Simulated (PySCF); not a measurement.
# Timings for C4H6Ag: PBE, PBE0 and more

C4H6Ag has 11 atoms, and is taken here with a charge of +1 and with spin multiplicity 1. A run at the PBE0-D3(BJ)/def2-TZVP level (200 basis functions) needed 9.6 s in PySCF, on 1 thread of an Intel Xeon Platinum 8581C (Emerald Rapids). Every run below took under a minute.

Neighbour distances: Ag–C 2.35 Å, C–C 1.38 to 1.56 Å, C–H 1.10 Å. Single points, computed with PySCF 2.14.0 (with in-house routines). Settings: def2-TZVP (200 functions); density fitting; core potential. Each one ran with 1 thread of an Intel Xeon Platinum 8581C (Emerald Rapids).

| Method | Energy (hartree) | HOMO–LUMO gap (eV) | Wall time |
| --- | --- | --- | --- |
| PBE-D3(BJ) | −302.58682 | 3.31 | 22 s |
| LC-ωPBE | −302.69581 | 10.14 | 23 s |
| PBE0-D3(BJ) | −302.59309 | 5.35 | 9.6 s |
| ωB97X-D3(BJ) | −302.91756 | 9.62 | 13 s |

On like hardware and at like settings, PBE0-D3(BJ) took about 0.44 times as long as PBE-D3(BJ). A ratio under one can come from fewer iterations or a quieter host.

Times are wall-clock times, each measured once on a shared host, where other jobs can slow it. Results belong to these settings; their convergence is not shown here.
